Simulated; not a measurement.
# Timings for CH6BNSi: CAM-B3LYP, ωB97M-V and more

CH6BNSi (SMILES CN1B[SiH2]1) has 10 atoms, and is taken here as neutral and with spin multiplicity 3, which need not be its ground state. A run at the ωB97M-V/aug-pcseg-2 level (326 basis functions) needed 4.9 min, on 2 threads of an Arm Neoverse V2. Every run below took under ten minutes.

Neighbour distances include: Si–N 1.76 Å, B–Si 1.92 Å, C–N 1.44 Å, B–N 1.37 Å. Single points with forces, computed with an electronic-structure code. Hardware for each run: 2 threads of an Arm Neoverse V2.
- CAM-B3LYP (def2-TZVP, 166 functions; unrestricted): 19 s; energy −410.62182 hartree, dipole 2.33 D
- r²SCAN50-D4 (def2-SVP, 90 functions; unrestricted): 14 s; energy −410.31959 hartree, dipole 2.34 D
- ωB97M-V (aug-pcseg-2, 326 functions; restricted open-shell): 4.9 min; energy −410.59650 hartree, dipole 2.45 D

No ratio to CAM-B3LYP/def2-TZVP is drawn for r²SCAN50-D4/def2-SVP or ωB97M-V/aug-pcseg-2, since the runs differ in settings.

The ωB97M-V/aug-pcseg-2 run was launched with `dft run in.yaml --threads 2 --pin off --events-out ev --progress --plain --max-ram 4352MiB`.

Each time is the wall time of a single run on a shared host, where other jobs can slow it. The program was a development build of December 2026, and later builds may differ in speed. Unless noted, its times include a search for a lower state from other starts. Results belong to these settings; their convergence is not shown here.
